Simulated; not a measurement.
# ZrMoC2 at 4 levels of theory: results, times and hardware

The system is a crystal of composition ZrMoC2. A run at the HSE06 level (4 atoms, 6×6×6 k mesh) needed 1.7 min, on one NVIDIA H100 GPU and 2 threads of an AMD EPYC 7R13 (Zen 3).

Cell: 4 atoms, space group R-3m, edges of 5.568 Å, angles of 33.4°, 11.66 Å³ per atom. Single points with forces and stress, computed with an electronic-structure code. Settings: no spin polarisation.

| Method | Basis | k mesh | Gap (eV) | Pressure (GPa) | Largest force (eV/Å) | Wall time | Hardware | Notes |
| --- | --- | --- | --- | --- | --- | --- | --- | --- |
| PBE | PAW, 420 eV | 6×6×6 | none | −3.0 | 0.192 | 2.1 s | 1 thread, Intel Xeon Platinum 8259CL (Cascade Lake) |  |
| r²SCAN | PAW, 500 eV | 10×10×10 | none | −3.5 | 0.181 | 5.8 s | 2 threads, AMD EPYC 7R13 (Zen 3) |  |
| HSE06 | PAW, 420 eV | 6×6×6 | none | −9.5 | 0.179 | 1.7 min | 1 × NVIDIA H100 + 2 threads, AMD EPYC 7R13 (Zen 3) | also bands on a path and fields on a grid |
| PBE0 | PAW, 420 eV | 6×6×6 | none | −9.6 | 0.198 | 70 s | 1 × NVIDIA H100 + 2 threads, AMD EPYC 7R13 (Zen 3) |  |

No ratio to PBE is drawn for r²SCAN, HSE06 or PBE0, since the runs differ in hardware and settings.

The starting cell is the same as above. Relaxations of cell and atoms, computed with an electronic-structure code. Settings: plane waves to 420 eV with PAW; no spin polarisation.

| Method | k mesh | Relaxed volume (Å³/atom) | Gap (eV) | Wall time | Hardware | Notes |
| --- | --- | --- | --- | --- | --- | --- |
| PBE | 18×18×18 | 11.53 | none | 3.5 min | 1 thread, Intel Xeon Platinum 8259CL (Cascade Lake) |  |
| HSE06 | 6×6×6 | 11.27 | none | 6.4 min | 1 × NVIDIA H100 + 2 threads, AMD EPYC 7R13 (Zen 3) | also fields on a grid |

No ratio is drawn from the two times, since the runs differ in hardware and settings.

The r²SCAN run was launched with `dft run input.yaml --threads 2 --pin off --max-ram 5632MiB --backend cpu --events-out ev --progress --plain --runs-dir out`.

Times are wall-clock times, each measured once on a shared host, where other jobs can slow it. Other jobs may have used the GPU too. The program was a development build of December 2026, and later builds may differ in speed. Results belong to these settings; their convergence is not shown here.
